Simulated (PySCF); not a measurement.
# What PBE0 and B3LYP cost for Si3H6O3

Si3H6O3 has 12 atoms, and is taken here as neutral and with spin multiplicity 1. An NMR calculation at the B3LYP/pcSseg-1 level (153 basis functions) needed 38 s in PySCF, on 1 thread of an Intel Xeon at 2.5 GHz. Every run below took under five minutes.

Neighbour distances: Si–O 1.66 Å, Si–H 1.49 Å. NMR calculations, run with PySCF 2.14.0 (with in-house routines). Settings: pcSseg-1 (153 functions); density fitting. Hardware for each run: 1 thread of an Intel Xeon at 2.5 GHz.

| Method | Mean H shielding (ppm) | HOMO–LUMO gap (eV) | Wall time | Notes |
| --- | --- | --- | --- | --- |
| B3LYP | 26.23 | 8.57 | 38 s |  |
| PBE0 | 26.04 | 8.96 | 63 s | also field gradients and fields on a grid |

No cost ratio is given, since the runs differ in settings.

Each time is the wall time of a single run on a shared host, where other jobs can slow it. Results belong to these settings; their convergence is not shown here.
